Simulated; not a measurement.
# What r²SCAN and CCSD(T) cost for BSi2H4F2

BSi2H4F2 (SMILES F[SiH+][BH2-][SiH+]F) has 9 atoms, and is taken here with a charge of +1 and with spin multiplicity 1. A run at the CCSD(T)/def2-SVP level (98 basis functions) finished in 21 s, on 1 thread of an AMD EPYC (Zen 3). Every run below took under a minute.

Neighbour distances: Si–F 1.58 Å, B–Si 1.94 Å, Si–H 1.48 Å, B–H 1.21 Å. Single points, run with an electronic-structure code. Each run used 1 thread of an AMD EPYC (Zen 3).
- PBE0 (def2-TZVPD, 239 functions; also forces): 36 s; energy −805.35572 hartree, HOMO–LUMO gap 6.28 eV
- MP2 (def2-TZVPP, 233 functions; 13 frozen orbitals): 17 s; energy −804.50115 hartree, correlation energy −0.82191 hartree
- CCSD(T) (def2-SVP, 98 functions; 13 frozen orbitals): 21 s; energy −803.86833 hartree, correlation energy −0.69374 hartree

No ratio to PBE0/def2-TZVPD is drawn for MP2/def2-TZVPP or CCSD(T)/def2-SVP, since the runs differ in settings.

Another geometry was used too. Neighbour distances: Si–F 1.60 Å, B–Si 1.95 Å, Si–H 1.46 Å, B–H 1.19 Å. Single point, computed with an electronic-structure code. Settings: def2-SVP (98 functions); no search from other starts. r²SCAN-D4 took 6.9 s on 1 thread of an AMD EPYC (Zen 3). Result: energy −805.16867 hartree, HOMO–LUMO gap 4.67 eV.

The CCSD(T)/def2-SVP run was launched with `dft run input.yaml --threads 1 --pin off --max-ram 2610MiB --events-out events.jsonl --progress --plain --runs-dir runs`.

Each time is the wall time of a single run on a host shared with other jobs, which makes it rough. The program was a development build of December 2026, and later builds may differ in speed. Unless noted, its times include a search for a lower state from other starts. The results hold for the settings shown, and need not be converged.
